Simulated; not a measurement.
# Timings for In12HSe12: PBEsol, HSE06 and more

The system is a supercell of composition In12HSe12. A run at the HSE06 level (25 atoms, 1×1×1 shifted k mesh) needed 45 s, on one NVIDIA H100 GPU and 2 threads of an AMD EPYC 7R13 (Zen 3), building on an earlier run. Every run below took under a minute.

Cell: 25 atoms, edges of 7.947, 11.921 and 8.447 Å, angles of 76.4°, 76.4° and 60°, 26.68 Å³ per atom. Single points with forces, run with an electronic-structure code. Settings: a 1×1×1 shifted k mesh; spin-polarised; total moment held. Each run used one NVIDIA H100 GPU and 2 threads of an AMD EPYC 7R13 (Zen 3).

| Method | Basis | Gap (eV) | Largest force (eV/Å) | Net moment (μB) | Wall time | Notes |
| --- | --- | --- | --- | --- | --- | --- |
| PBEsol | PAW (an earlier set), 550 eV | 0.24 | 0.034 | 1.00 | 2.5 s |  |
| r²SCAN | PAW (an earlier set), 500 eV | 0.49 | 0.305 | 1.00 | 4.2 s |  |
| HSE06 | PAW (an earlier set), 420 eV | – | 0.414 | – | 45 s | started from an earlier run; also populations, field gradients and analysis of states |

No ratio to PBEsol is drawn for r²SCAN or HSE06, since the runs differ in settings. At one k point in this cell, the results of HSE06 may be off.

Each time is the wall time of a single run on a shared host, where other jobs can slow it. Other jobs may have used the GPU too. The times of the program are those of a development build of December 2026. With spin, its times can include a search for a lower state. Gaps lie between the cell's highest filled and lowest empty level on the k mesh. The 1×1×1 mesh is coarse, and a denser one would cost more. The results hold for the settings shown, and need not be converged.
